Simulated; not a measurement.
# What PBE and HSE06 cost for Mo16S32O3

The system is a slab of composition Mo16S32O3. A run at the HSE06-D3(BJ) level (51 atoms, 1×1×1 k mesh) finished in 17 s, on one NVIDIA H100 GPU and 4 threads of an AMD EPYC 7R13 (Zen 3).

Cell: 51 atoms, edges of 12.640, 12.640 and 18.630 Å, angles of 90°, 90° and 120°. Single points, computed with an electronic-structure code. Settings: a 1×1×1 k mesh; no spin polarisation. Hardware for each run: one NVIDIA H100 GPU and 4 threads of an AMD EPYC 7R13 (Zen 3).

| Method | Basis | Gap (eV) | Largest force (eV/Å) | Wall time | Notes |
| --- | --- | --- | --- | --- | --- |
| PBE | PAW, 420 eV | 0.40 | 0.106 | 7.9 s | also forces |
| r²SCAN | PAW, 500 eV | 0.44 | 0.862 | 8.9 s | also forces |
| HSE06-D3(BJ) | PAW, 420 eV | 0.94 | – | 17 s |  |

No ratio to PBE is drawn for r²SCAN or HSE06-D3(BJ), since the runs differ in settings. From PBE to HSE06-D3(BJ) the gap goes from 0.40 to 0.94 eV.

Each time is the wall time of a single run on a shared host, where other jobs can slow it. Other jobs may have used the GPU too. The times of the program are those of a development build of December 2026. Gaps lie between the cell's highest filled and lowest empty level on the k mesh. Results belong to these settings; their convergence is not shown here.
